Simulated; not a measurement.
# Timings for CH3BOSi: PBE, CCSD(T) and more

CH3BOSi has 7 atoms, and is taken here as neutral and with spin multiplicity 1. A run at the CCSD(T)/def2-TZVPP level (177 basis functions) needed 30 s, on 2 threads of an Arm Neoverse V2. Every run below took under a minute.

Neighbour distances include: Si–C 1.74 Å, B–Si 1.87 Å, C–O 1.33 Å, B–C 1.50 Å. Single points, computed with an electronic-structure code. Settings: def2-TZVPP (177 functions). Hardware for each run: 2 threads of an Arm Neoverse V2.

| Method | Energy (hartree) | Correlation energy (hartree) | HOMO–LUMO gap (eV) | Wall time | Notes |
| --- | --- | --- | --- | --- | --- |
| PBE-D4 | −429.13667 | – | – | 1.6 s |  |
| r²SCAN-D4 | −429.34381 | – | – | 3.5 s |  |
| B3LYP-D4 | −429.47782 | – | – | 2.3 s |  |
| PBE0-D4 | −429.16500 | – | 5.75 | 2.3 s |  |
| ωB97M-V | −429.37219 | – | – | 7.5 s |  |
| CCSD(T) | −428.70966 | −0.66101 | – | 30 s | 8 frozen orbitals |

At the same numerical settings on the same kind of machine, r²SCAN-D4 took about 2.2 times as long as PBE-D4, ωB97M-V about 4.7 times and CCSD(T) about 18 times.

The CCSD(T) run was launched with `dft run in.yaml --threads 2 --pin off --events-out ev --progress --plain --max-ram 4352MiB`.

Each time is the wall time of a single run on a shared host, where other jobs can slow it. The program was a development build of December 2026, and later builds may differ in speed. Unless noted, its times include a search for a lower state from other starts. Results belong to these settings; their convergence is not shown here.
